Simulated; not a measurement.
# C2H6FInO: results and run times by method

C2H6FInO (SMILES C[CH](F)[InH][OH]) has 11 atoms, and is taken here as neutral and with spin multiplicity 1. A geometry optimisation at the B3LYP-D4/def2-SVP level (112 basis functions) finished in 1.9 min, on 2 threads of an Arm Neoverse V1. Every run below took under five minutes.

Neighbour distances at the start include: In–O 2.01 Å, In–C 2.46 Å, C–F 1.39 Å, C–C 1.48 Å. Geometry optimisations, computed with an electronic-structure code. Settings: def2-SVP (112 functions); core potential.

| Method | Energy (hartree) | Dipole (D) | Wall time | Hardware |
| --- | --- | --- | --- | --- |
| PBE-D4 | −444.58236 | 2.08 | 32 s | 4 threads, Arm Neoverse V2 |
| r²SCAN | −444.74110 | 3.21 | 2.7 min | 2 threads, Intel Xeon Platinum 8259CL (Cascade Lake) |
| B3LYP-D4 | −444.88189 | 3.05 | 1.9 min | 2 threads, Arm Neoverse V1 |

No ratio to PBE-D4 is drawn for r²SCAN or B3LYP-D4, since the runs differ in hardware and settings.

The B3LYP-D4 run was launched with `dft run input.yaml --threads 2 --pin off --max-ram 3072MiB --backend cpu --events-out ev --progress --plain --runs-dir out`.

Each time is the wall time of a single run on a host shared with other jobs, which makes it rough. The times of the program are those of a development build of December 2026. Unless noted, its times include a search for a lower state from other starts. Results belong to these settings; their convergence is not shown here.
